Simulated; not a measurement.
CH4BrGaS: results and run times by method

CH4BrGaS (SMILES [CH3][Ga]([SH])[Br]) has 8 atoms, and is taken here as neutral and with spin multiplicity 1. A run at the CCSD(T)/def2-TZVPP level (225 basis functions) needed 81 s, on 4 threads of an Intel Xeon Platinum 8375C (Ice Lake). Every run below took under five minutes.

Neighbour distances include: Ga–Br 2.30 Å, Ga–S 2.19 Å, Ga–C 1.95 Å, S–H 1.34 Å. Single points, computed with an electronic-structure code. Each one ran with 4 threads of an Intel Xeon Platinum 8375C (Ice Lake).

Method        Basis                       Energy (hartree)  Correlation energy (hartree)  HOMO–LUMO gap (eV)  Dipole (D)  Wall time  Notes
LDA           def2-TZVPP (225 functions)  −4929.50742       –                             4.65                –           1.0 s
revPBE-D4     def2-TZVPP (225 functions)  −4937.42280       –                             4.85                –           1.6 s
B97M-V        def2-TZVPP (225 functions)  −4936.92118       –                             5.25                –           6.0 s
r²SCAN-D4     def2-TZVPP (225 functions)  −4937.77970       –                             5.30                1.66        3.3 s      also forces
CAM-B3LYP-D4  def2-TZVPP (225 functions)  −4938.08853       –                             8.97                –           3.2 s
HSE06-D4      def2-TZVPP (225 functions)  −4937.11519       –                             5.99                –           3.0 s
PBE0-D4       def2-TZVPP (225 functions)  −4937.12142       –                             6.75                –           2.6 s
B2PLYP        def2-TZVPP (225 functions)  −4936.93976       –                             –                   –           4.0 s      24 frozen orbitals
MP2           def2-QZVPP (425 functions)  −4935.08497       −1.44512                      –                   –           17 s       24 frozen orbitals
RPA@PBE       def2-TZVPP (225 functions)  −4934.81866       −1.34787                      –                   –           3.1 s      24 frozen orbitals
CCSD(T)       def2-TZVPP (225 functions)  −4934.45583       −0.91803                      –                   –           81 s       24 frozen orbitals

With matching settings and hardware, B2PLYP/def2-TZVPP took about 4.0 times as long as LDA/def2-TZVPP, RPA@PBE/def2-TZVPP about 3.1 times and CCSD(T)/def2-TZVPP about 81 times. No ratio to LDA/def2-TZVPP is drawn for r²SCAN-D4/def2-TZVPP or MP2/def2-QZVPP, since the runs differ in settings.

The CCSD(T)/def2-TZVPP run was launched with:
    dft run in.yaml --threads 4 --pin off --events-out ev --progress --plain --max-ram 10444MiB

Each time is the wall time of a single run on a host shared with other jobs, which makes it rough. The program was a development build of December 2026, and later builds may differ in speed. Unless noted, its times include a search for a lower state from other starts. The results hold for the settings shown, and need not be converged.
